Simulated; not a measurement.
# Timings for HBrF2: PBE, CCSD(T) and more

HBrF2 (SMILES Br.FF) has 4 atoms, and is taken here as neutral and with spin multiplicity 1. A run at the CCSD(T)/def2-TZVPPD level (154 basis functions) needed 32 s, on 2 threads of an Arm Neoverse V2. Every run below took under a minute.

Neighbour distances: F–F 1.38 Å, Br–H 1.42 Å. No bond of normal length joins HBr and F2, which come within 2.45 Å. Single points, run with an electronic-structure code. Each run used 2 threads of an Arm Neoverse V2.

| Method | Basis | Energy (hartree) | Correlation energy (hartree) | Wall time | Notes |
| --- | --- | --- | --- | --- | --- |
| BLYP-D4 | def2-TZVPPD (154 functions) | −2774.38537 | – | 1.4 s |  |
| PBE-D4 | def2-TZVPPD (154 functions) | −2773.79505 | – | 1.1 s |  |
| B97M-V | def2-TZVPPD (154 functions) | −2773.82391 | – | 3.8 s |  |
| r²SCAN-D4 | def2-TZVPPD (154 functions) | −2774.26132 | – | 2.0 s |  |
| HF | STO-3G (29 functions) | −2741.20414 | – | 0.10 s |  |
| B3LYP-D4 | def2-TZVPPD (154 functions) | −2774.39260 | – | 1.6 s |  |
| HSE06-D4 | def2-TZVPPD (154 functions) | −2773.86731 | – | 1.6 s |  |
| ωB97M-V | def2-TZVPPD (154 functions) | −2774.16302 | – | 4.5 s |  |
| B2PLYP | def2-TZVPPD (154 functions) | −2773.87143 | – | 2.9 s | 11 frozen orbitals |
| MP2 | def2-QZVPPD (263 functions) | −2772.99976 | −1.17216 | 6.5 s | 11 frozen orbitals |
| CCSD(T) | def2-TZVPPD (154 functions) | −2772.62135 | −0.85058 | 32 s | 11 frozen orbitals |

With matching settings and hardware, ωB97M-V/def2-TZVPPD took about 4.3 times as long as PBE-D4/def2-TZVPPD, B2PLYP/def2-TZVPPD about 2.8 times and CCSD(T)/def2-TZVPPD about 30 times. No ratio to PBE-D4/def2-TZVPPD is drawn for MP2/def2-QZVPPD, since the runs differ in settings.

The CCSD(T)/def2-TZVPPD run was launched with `dft run in.yaml --threads 2 --pin off --events-out ev --progress --plain --max-ram 5222MiB`.

Times are wall-clock times, each measured once on a shared host, where other jobs can slow it. The times of the program are those of a development build of December 2026. Unless noted, its times include a search for a lower state from other starts. Results belong to these settings; their convergence is not shown here.
